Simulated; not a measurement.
# The cost of calculations on Lu3Zn3Si

The system is a crystal of composition Lu3Zn3Si. A run at the r²SCAN level (7 atoms, 6×6×8 k mesh) took 61 s, on 1 thread of an Intel Xeon Platinum 8488C (Sapphire Rapids). Every run below took under five minutes.

Cell: 7 atoms, space group P-6, edges of 6.697, 6.697 and 3.864 Å, angles of 90°, 90° and 120°, 21.44 Å³ per atom. Single points with forces and stress, run with an electronic-structure code. Settings: a 6×6×8 k mesh; no spin polarisation. Each run used 1 thread of an Intel Xeon Platinum 8488C (Sapphire Rapids).

| Method | Basis | Gap (eV) | Pressure (GPa) | Largest force (eV/Å) | Wall time | Notes |
| --- | --- | --- | --- | --- | --- | --- |
| PBE | PAW, 420 eV | none | 0.0 | 0.007 | 3.6 min | also bands on a path, DOS, Bader charges, populations and fields on a grid |
| r²SCAN | PAW, 500 eV | none | −1.6 | 0.113 | 61 s |  |

No ratio is drawn from the two times, since the runs differ in settings.

The r²SCAN run was launched with `dft run input.yaml --threads 1 --pin off --max-ram 2560MiB --backend cpu --events-out ev --progress --plain --runs-dir out`.

Each time is the wall time of a single run on a host shared with other jobs, which makes it rough. The program was a development build of December 2026, and later builds may differ in speed. Results belong to these settings; their convergence is not shown here.
